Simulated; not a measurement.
# Ag2ZnSnS4: results and run times by method

The system is a crystal of composition Ag2ZnSnS4. A run at the HSE06 level (8 atoms, 4×4×4 k mesh) needed 3.7 min, on 4 threads of an Arm Neoverse V1. Every run below took under five minutes.

Cell: 8 atoms, space group I-42m, edges of 7.223 Å, angles of 135.4°, 135.4° and 64.9°, 22.91 Å³ per atom. Single points with forces, stress and bands on a path, run with an electronic-structure code. Settings: no spin polarisation. Each one ran with 4 threads of an Arm Neoverse V1.
- PBE (plane waves to 420 eV with PAW; 6×6×6 mesh; also fields on a grid): 21 s; gap 0.30 eV, pressure 1.8 GPa, largest force 0.220 eV/Å
- r²SCAN (plane waves to 500 eV with PAW; 6×6×6 mesh): 22 s; gap 0.67 eV, pressure 0.0 GPa, largest force 0.005 eV/Å
- HSE06 (plane waves to 420 eV with PAW; 4×4×4 mesh): 3.7 min; gap 1.34 eV, pressure 0.6 GPa, largest force 0.219 eV/Å
- PBE0 (plane waves to 420 eV with PAW; 4×4×4 mesh; also fields on a grid): 4.0 min; gap 1.99 eV, pressure 0.4 GPa, largest force 0.236 eV/Å

No ratio to PBE is drawn for r²SCAN, HSE06 or PBE0, since the runs differ in settings.

Starting cell: 8 atoms, space group I-42m, edges of 7.089 Å, angles of 134.6°, 134.6° and 66.2°, 22.25 Å³ per atom. Relaxation of cell and atoms, run with an electronic-structure code. Further output: fields on a grid. Settings: plane waves to 500 eV with PAW; a 6×6×6 k mesh; no spin polarisation. r²SCAN+rVV10 took 2.4 min on 4 threads of an Arm Neoverse V1. Result: relaxed volume 22.57 Å³/atom, gap 0.65 eV.

The HSE06 run was launched with `dft run input.yaml --threads 4 --pin off --max-ram 5529MiB --backend cpu --events-out ev --progress --plain --runs-dir out`.

Each time is the wall time of a single run on a host shared with other jobs, which makes it rough. The program was a development build of December 2026, and later builds may differ in speed. Gaps are read on the k mesh, which can miss the band edges. The results hold for the settings shown, and need not be converged.
